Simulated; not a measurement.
# The cost of calculations on In30GaO48

The system is a supercell of composition In30GaO48 with a charge of −3 per cell. A run at the HSE06 level (79 atoms, 1×1×1 k mesh) needed 2.7 min, on 8 threads of an Arm Neoverse V1. Every run below took under five minutes.

Cell: 79 atoms, edges of 10.289 Å, angles of 90°, 13.79 Å³ per atom. Single points with forces, run with an electronic-structure code. Settings: no spin polarisation. Each one ran with 8 threads of an Arm Neoverse V1.

| Method | Basis | k mesh | Gap (eV) | Largest force (eV/Å) | Wall time |
| --- | --- | --- | --- | --- | --- |
| PBE | PAW (an earlier set), 420 eV | 1×1×1 shifted | 1.67 | 0.058 | 24 s |
| r²SCAN | PAW (an earlier set), 500 eV | 1×1×1 | 1.12 | 0.252 | 18 s |
| HSE06 | PAW (an earlier set), 420 eV | 1×1×1 | 2.12 | 0.388 | 2.7 min |

No ratio to PBE is drawn for r²SCAN or HSE06, since the runs differ in settings.

The HSE06 run was launched with `dft run input.yaml --threads 8 --pin off --max-ram 19783MiB --backend cpu --events-out ev --progress --plain --runs-dir out`.

Times are wall-clock times, each measured once on a shared host, where other jobs can slow it. The times of the program are those of a development build of December 2026. Gaps lie between the cell's highest filled and lowest empty level on the k mesh. The results hold for the settings shown, and need not be converged.
